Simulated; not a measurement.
# How long does B3LYP take for C3H9AlClF?

C3H9AlClF has 15 atoms, and is taken here as neutral and with spin multiplicity 1. A geometry optimisation at the B3LYP-D4/def2-SVP level (137 basis functions) took 35 s, on 4 threads of an Arm Neoverse V2. Every run below took under a minute.

Neighbour distances at the start include: Al–Cl 2.21 Å, Al–C 1.94 to 1.95 Å, C–C 1.54 Å, F–H 0.93 Å. No bond of normal length joins C3H8AlCl and HF, which come within 2.57 Å. Geometry optimisation, run with an electronic-structure code. Settings: def2-SVP (137 functions). B3LYP-D4 took 35 s on 4 threads of an Arm Neoverse V2. Result: energy −921.98100 hartree, dipole 1.11 D.

Neighbour distances at the start include: Al–Cl 2.21 Å, Al–C 1.94 to 1.95 Å, C–C 1.54 Å, F–H 0.93 Å. No bond of normal length joins C3H8AlCl and HF, which come within 2.57 Å. Geometry optimisation, computed with an electronic-structure code. Settings: def2-SVP (137 functions). PBE0 took 21 s on 4 threads of an AMD EPYC 7B13 (Zen 3). Result: energy −921.41675 hartree, dipole 1.26 D.

The B3LYP-D4 run was launched with `dft run input.yaml --threads 4 --pin off --max-ram 5120MiB --backend cpu --events-out ev --progress --plain --runs-dir out`.

Each time is the wall time of a single run on a shared host, where other jobs can slow it. The times of the program are those of a development build of December 2026. Unless noted, its times include a search for a lower state from other starts. Results belong to these settings; their convergence is not shown here.
